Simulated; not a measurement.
# The cost of calculations on Cd3ZnO4

The system is a crystal of composition Cd3ZnO4. A run at the r²SCAN level (8 atoms, 8×8×8 k mesh) took 2.5 min, on 1 thread of an Intel Xeon at 2.5 GHz (Skylake/Cascade Lake), building on an earlier run.

Cell: 8 atoms, space group P-43m, edges of 4.999 Å, angles of 90°, 15.61 Å³ per atom. Single points, run with an electronic-structure code. Settings: no spin polarisation.

| Method | Basis | k mesh | Gap (eV) | Pressure (GPa) | Largest force (eV/Å) | Wall time | Hardware | Notes |
| --- | --- | --- | --- | --- | --- | --- | --- | --- |
| LDA | PAW, 420 eV | 8×8×8 | none | −9.0 | 0.005 | 49 s | 4 threads, AMD EPYC 7R43 (Zen 3) | also forces, stress, bands on a path, DOS, Bader charges, populations and fields on a grid |
| PBE | PAW, 420 eV | 4×4×4 | none | 0.0 | 0.006 | 1.1 s | 4 threads, AMD EPYC 7R43 (Zen 3) | also forces and stress |
| r²SCAN | PAW, 500 eV | 8×8×8 | 0.20 | – | – | 2.5 min | 1 thread, Intel Xeon at 2.5 GHz (Skylake/Cascade Lake) | started from an earlier run; also bands on a path |

No ratio to PBE is drawn for r²SCAN, since the runs differ in hardware and settings.

The r²SCAN run was launched with `dft run input.yaml --threads 1 --pin off --max-ram 2560MiB --backend cpu --events-out ev --progress --plain --runs-dir out`.

Times are wall-clock times, each measured once on a shared host, where other jobs can slow it. The program was a development build of December 2026, and later builds may differ in speed. Gaps are read on the k mesh, which can miss the band edges. Results belong to these settings; their convergence is not shown here.
